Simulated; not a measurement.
# Si6O at 8 levels of theory: results, times and hardware

Si6O has 7 atoms, and is taken here with a charge of +1 and with spin multiplicity 2. A run at the CCSD(T)/def2-SVP level (122 basis functions) finished in 20 s, on 4 threads of an Arm Neoverse V2, building on an earlier run. Every run below took under a minute.

Neighbour distances: Si–Si 2.25 to 2.54 Å, Si–O 1.68 to 1.70 Å. Single points, computed with an electronic-structure code. Settings: unrestricted; no search from other starts. Each one ran with 4 threads of an Arm Neoverse V2.

| Method | Basis | Energy (hartree) | Correlation energy (hartree) | Wall time | Notes |
| --- | --- | --- | --- | --- | --- |
| PBE-D4 | def2-TZVP (253 functions) | −1811.06240 | – | 7.5 s | started from an earlier run; also forces |
| r²SCAN-D4 | def2-TZVP (253 functions) | −1811.78533 | – | 19 s | started from an earlier run |
| HF | STO-3G (59 functions) | −1787.16549 | – | 0.50 s |  |
| HSE06-D4 | def2-TZVP (253 functions) | −1811.14436 | – | 15 s | started from an earlier run |
| PBE0-D4 | def2-TZVP (253 functions) | −1811.18377 | – | 18 s | started from an earlier run |
| ωB97M-V | def2-TZVP (253 functions) | −1811.84260 | – | 55 s | started from an earlier run |
| MP2 | def2-TZVP (253 functions) | −1809.02887 | −0.81700 | 12 s | 31 frozen orbitals; started from an earlier run |
| CCSD(T) | def2-SVP (122 functions) | −1808.26627 | −0.76908 | 20 s | 31 frozen orbitals; started from an earlier run |

No ratio to PBE-D4/def2-TZVP is drawn for the higher levels, since the runs differ in settings. ⟨S²⟩ of the unrestricted determinant reaches 1.31, against 0.75 for a pure spin state. The T1 diagnostic reaches 0.053, so coupled cluster is less dependable here than usual.

The CCSD(T)/def2-SVP run was launched with `dft run in.yaml --threads 4 --pin off --events-out ev --progress --plain --max-ram 4787MiB`.

Times are wall-clock times, each measured once on a shared host, where other jobs can slow it. The times of the program are those of a development build of December 2026. The results hold for the settings shown, and need not be converged.
